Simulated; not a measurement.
# AlBSi2H7: results and run times by method

AlBSi2H7 has 11 atoms, and is taken here with a charge of +1 and with spin multiplicity 1. A run at the CCSD(T)/def2-SVP level (103 basis functions) needed 8.1 s, on 1 thread of an Intel Xeon Platinum 8259CL (Cascade Lake).

Neighbour distances include: Si–Si 2.24 Å, Al–Si 2.64 to 2.72 Å, B–Si 2.04 Å, Al–B 2.11 Å. Single points, computed with an electronic-structure code. Each one ran with 1 thread of an Intel Xeon Platinum 8259CL (Cascade Lake).
- MP2 (def2-TZVPP, 255 functions; 16 frozen orbitals): 14 s; energy −848.70210 hartree, correlation energy −0.43327 hartree
- CCSD(T) (def2-SVP, 103 functions; 16 frozen orbitals): 8.1 s; energy −848.38500 hartree, correlation energy −0.43587 hartree

No cost ratio is given, since the runs differ in settings.

The CCSD(T)/def2-SVP run was launched with `dft run input.yaml --threads 1 --pin off --max-ram 2610MiB --events-out events.jsonl --progress --plain --runs-dir runs`.

Each time is the wall time of a single run on a shared host, where other jobs can slow it. The times of the program are those of a development build of December 2026. Unless noted, its times include a search for a lower state from other starts. The results hold for the settings shown, and need not be converged.
